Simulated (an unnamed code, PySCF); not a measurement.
# C5H9BS2 at 4 levels of theory: results, times and hardware

C5H9BS2 (SMILES C=CCC1CSBS1) has 17 atoms, and is taken here as neutral and with spin multiplicity 1. A run at the CCSD(T)/def2-SVP level (165 basis functions) finished in 53 s in the unnamed code, on 4 threads of an Arm Neoverse V1.

Neighbour distances include: C–S 1.85 to 1.87 Å, B–S 1.79 Å, C–C 1.34 to 1.54 Å, C–H 1.09 to 1.11 Å. Single points, run with the unnamed code. Each run used 4 threads of an Arm Neoverse V1.

| Method | Basis | Energy (hartree) | Correlation energy (hartree) | Wall time | Notes |
| --- | --- | --- | --- | --- | --- |
| MP2 | def2-TZVPP (396 functions) | −1015.74117 | −1.27974 | 14 s | 16 frozen orbitals |
| CCSD(T) | def2-SVP (165 functions) | −1015.10400 | −1.15535 | 53 s | 16 frozen orbitals |

No cost ratio is given, since the runs differ in settings.

Another geometry was used too. Neighbour distances include: C–S 1.84 to 1.86 Å, B–S 1.77 Å, C–C 1.32 to 1.53 Å, C–H 1.08 to 1.09 Å. NMR calculation with field gradients, computed with PySCF 2.14.0 (with in-house routines). Settings: pcSseg-1 (195 functions); density fitting; PBE0. Result: mean C shielding 101.2 ppm, mean H shielding 27.42 ppm, HOMO–LUMO gap 6.26 eV.

Neighbour distances include: C–S 1.84 to 1.86 Å, B–S 1.77 Å, C–C 1.32 to 1.53 Å, C–H 1.08 to 1.09 Å. Single point, computed with the unnamed code. Settings: def2-SVP (165 functions); no search from other starts. r²SCAN-D4 took 2.8 s on 4 threads of an Arm Neoverse V1. Result: energy −1016.62286 hartree.

The CCSD(T)/def2-SVP run was launched with `dft run input.yaml --threads 4 --pin off --max-ram 7830MiB --events-out events.jsonl --progress --plain --runs-dir runs`.

Times are wall-clock times, each measured once on a host shared with other jobs, which makes it rough. The times of the unnamed code are those of a development build of December 2026. Unless noted, its times include a search for a lower state from other starts. Results belong to these settings; their convergence is not shown here.
